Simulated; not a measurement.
# C12H20O4Ti at 3 levels of theory: results, times and hardware

C12H20O4Ti has 37 atoms, and is taken here as neutral and with spin multiplicity 3, which need not be its ground state. A run at the PBE0-D4/def2-TZVP level (661 basis functions) needed 19 s, on one NVIDIA H100 GPU and 2 threads of an AMD EPYC 7R13 (Zen 3). Every run below took under a minute.

Neighbour distances include: Ti–O 1.92 to 2.27 Å, Ti–C 2.09 to 2.10 Å, C–O 1.26 to 1.30 Å, C–C 1.39 to 1.52 Å. Single points, computed with an electronic-structure code. Settings: def2-TZVP (661 functions); unrestricted; no search from other starts; density fitting. Each one ran with one NVIDIA H100 GPU and 2 threads of an AMD EPYC 7R13 (Zen 3).

| Method | Energy (hartree) | Wall time | Notes |
| --- | --- | --- | --- |
| PBE-D4 | −1618.91094 | 13 s | started from an earlier run |
| r²SCAN-D4 | −1619.59521 | 21 s | started from an earlier run |
| PBE0-D4 | −1618.94903 | 19 s |  |

No ratio to PBE-D4 is drawn for r²SCAN-D4 or PBE0-D4, because of different settings or a start from an earlier run.

The PBE0-D4 run was launched with `dft run in.yaml --threads 2 --pin off --events-out ev --progress --plain --max-ram 22528MiB --backend cuda --devices 0, --max-vram 18GiB`.

Each time is the wall time of a single run on a shared host, where other jobs can slow it. Other jobs may have used the GPU too. The program was a development build of December 2026, and later builds may differ in speed. Results belong to these settings; their convergence is not shown here.
